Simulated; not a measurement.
# What r²SCAN and CCSD(T) cost for C3H9NaSi

C3H9NaSi (SMILES CC[SiH](C)[Na]) has 14 atoms, and is taken here as neutral and with spin multiplicity 1. A run at the CCSD(T)/def2-SVP level (120 basis functions) finished in 29 s, on 2 threads of an Intel Xeon at 2.5 GHz (Skylake/Cascade Lake).

Neighbour distances include: Na–Si 2.79 Å, Si–C 1.93 Å, C–C 1.53 Å, Si–H 1.53 Å. Single points, run with an electronic-structure code. Each run used 2 threads of an Intel Xeon at 2.5 GHz (Skylake/Cascade Lake).

| Method | Basis | Energy (hartree) | Correlation energy (hartree) | HOMO–LUMO gap (eV) | Dipole (D) | Wall time | Notes |
| --- | --- | --- | --- | --- | --- | --- | --- |
| PBE0 | def2-SVPD (174 functions) | −570.91633 | – | 3.28 | 6.64 | 15 s | also forces |
| MP2 | def2-TZVPP (293 functions) | −570.51195 | −0.84292 | – | – | 20 s | 9 frozen orbitals |
| CCSD(T) | def2-SVP (120 functions) | −570.01566 | −0.63547 | – | – | 29 s | 9 frozen orbitals |

No ratio to PBE0/def2-SVPD is drawn for MP2/def2-TZVPP or CCSD(T)/def2-SVP, since the runs differ in settings.

Another geometry was used too. Neighbour distances include: Na–Si 2.75 Å, Si–C 1.91 to 1.92 Å, C–C 1.52 Å, Si–H 1.50 Å. Single point, run with an electronic-structure code. Settings: def2-SVP (120 functions); no search from other starts. r²SCAN-D4 took 5.4 s on 2 threads of an Intel Xeon at 2.5 GHz (Skylake/Cascade Lake). Result: energy −571.14109 hartree.

The CCSD(T)/def2-SVP run was launched with `dft run input.yaml --threads 2 --pin off --max-ram 4350MiB --events-out events.jsonl --progress --plain --runs-dir runs`.

Each time is the wall time of a single run on a host shared with other jobs, which makes it rough. The program was a development build of December 2026, and later builds may differ in speed. Unless noted, its times include a search for a lower state from other starts. The results hold for the settings shown, and need not be converged.
